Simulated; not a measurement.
# Timings for C5H7Ga: r²SCAN, CCSD(T) and more

C5H7Ga (SMILES C=[C]1CC=[CH][GaH]1) has 13 atoms, and is taken here as neutral and with spin multiplicity 1. A run at the CCSD(T)/def2-SVP level (137 basis functions) finished in 30 s, on 2 threads of an Intel Xeon at 2.7 GHz. Every run below took under a minute.

Neighbour distances: Ga–C 1.96 to 1.98 Å, C–C 1.34 to 1.52 Å, Ga–H 1.56 Å, C–H 1.09 to 1.11 Å. Single points, run with an electronic-structure code. Each run used 2 threads of an Intel Xeon at 2.7 GHz.
- PBE0 (def2-SVPD, 194 functions; also forces): 8.1 s; energy −2118.67047 hartree, HOMO–LUMO gap 5.68 eV, dipole 0.70 D
- MP2 (def2-TZVPP, 301 functions; 14 frozen orbitals): 14 s; energy −2117.70529 hartree, correlation energy −1.03083 hartree
- CCSD(T) (def2-SVP, 137 functions; 14 frozen orbitals): 30 s; energy −2117.16721 hartree, correlation energy −0.95163 hartree

No ratio to PBE0/def2-SVPD is drawn for MP2/def2-TZVPP or CCSD(T)/def2-SVP, since the runs differ in settings.

Another geometry was used too. Neighbour distances: Ga–C 2.00 to 2.02 Å, C–C 1.33 to 1.52 Å, Ga–H 1.59 Å, C–H 1.08 to 1.10 Å. Single point, run with an electronic-structure code. Settings: def2-SVP (137 functions); no search from other starts. r²SCAN-D4 took 2.7 s on 2 threads of an Intel Xeon at 2.7 GHz. Result: energy −2119.01948 hartree.

The CCSD(T)/def2-SVP run was launched with `dft run input.yaml --threads 2 --pin off --max-ram 5220MiB --events-out events.jsonl --progress --plain --runs-dir runs`.

Times are wall-clock times, each measured once on a shared host, where other jobs can slow it. The times of the program are those of a development build of December 2026. Unless noted, its times include a search for a lower state from other starts. The results hold for the settings shown, and need not be converged.
